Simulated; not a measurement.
# The cost of calculations on GaSi2H7O3

GaSi2H7O3 has 13 atoms, and is taken here as neutral and with spin multiplicity 1. A run at the CCSD(T)/def2-SVP level (145 basis functions) needed 61 s, on 2 threads of an Arm Neoverse V1.

Neighbour distances include: Ga–Si 2.73 Å, Ga–O 1.88 to 2.19 Å, Si–O 1.62 to 1.73 Å, Ga–H 1.56 to 1.57 Å. Single points, run with an electronic-structure code. Hardware for each run: 2 threads of an Arm Neoverse V1.
- MP2 (def2-TZVPP, 323 functions; 22 frozen orbitals): 19 s; energy −2731.32865 hartree, correlation energy −1.18768 hartree
- CCSD(T) (def2-SVP, 145 functions; 22 frozen orbitals): 61 s; energy −2730.40868 hartree, correlation energy −1.02653 hartree

No ratio is drawn from the two times, since the runs differ in settings.

Another geometry was used too. Neighbour distances include: Ga–Si 2.66 Å, Ga–O 1.87 to 2.14 Å, Si–O 1.59 to 1.72 Å, Ga–H 1.54 Å. Single point, computed with an electronic-structure code. Settings: def2-SVP (145 functions); no search from other starts. r²SCAN-D4 took 4.8 s on 2 threads of an Arm Neoverse V1. Result: energy −2733.13381 hartree, HOMO–LUMO gap 6.40 eV.

The CCSD(T)/def2-SVP run was launched with `dft run input.yaml --threads 2 --pin off --max-ram 6090MiB --events-out events.jsonl --progress --plain --runs-dir runs`.

Times are wall-clock times, each measured once on a host shared with other jobs, which makes it rough. The program was a development build of December 2026, and later builds may differ in speed. Unless noted, its times include a search for a lower state from other starts. The results hold for the settings shown, and need not be converged.
